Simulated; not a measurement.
# What PBE and r²SCAN cost for LiVSiCO7

The system is a periodic cell of composition LiVSiCO7. A run at the r²SCAN level (22 atoms, 4×3×3 k mesh) took 92 s, on 1 thread of an Intel Xeon Platinum 8488C (Sapphire Rapids).

Cell: 22 atoms, space group P2_1, edges of 5.333, 6.382 and 8.682 Å, angles of 90°, 95.9° and 90°, 13.36 Å³ per atom. Single points with forces, stress, populations and field gradients, run with an electronic-structure code. Settings: a 4×3×3 k mesh; no spin polarisation. Hardware for each run: 1 thread of an Intel Xeon Platinum 8488C (Sapphire Rapids).

| Method | Basis | Gap (eV) | Pressure (GPa) | Largest force (eV/Å) | Wall time | Notes |
| --- | --- | --- | --- | --- | --- | --- |
| PBE | PAW, 420 eV | 1.61 | −1.7 | 0.542 | 45 s |  |
| r²SCAN | PAW, 500 eV | 1.83 | −5.9 | 1.154 | 92 s | also fields on a grid |

No ratio is drawn from the two times, since the runs differ in settings. The forces show that the atoms are well away from equilibrium.

The r²SCAN run was launched with `dft run input.yaml --threads 1 --pin off --max-ram 2560MiB --backend cpu --events-out ev --progress --plain --runs-dir out`.

Times are wall-clock times, each measured once on a host shared with other jobs, which makes it rough. The times of the program are those of a development build of December 2026. Gaps are read on the k mesh, which can miss the band edges. The results hold for the settings shown, and need not be converged.
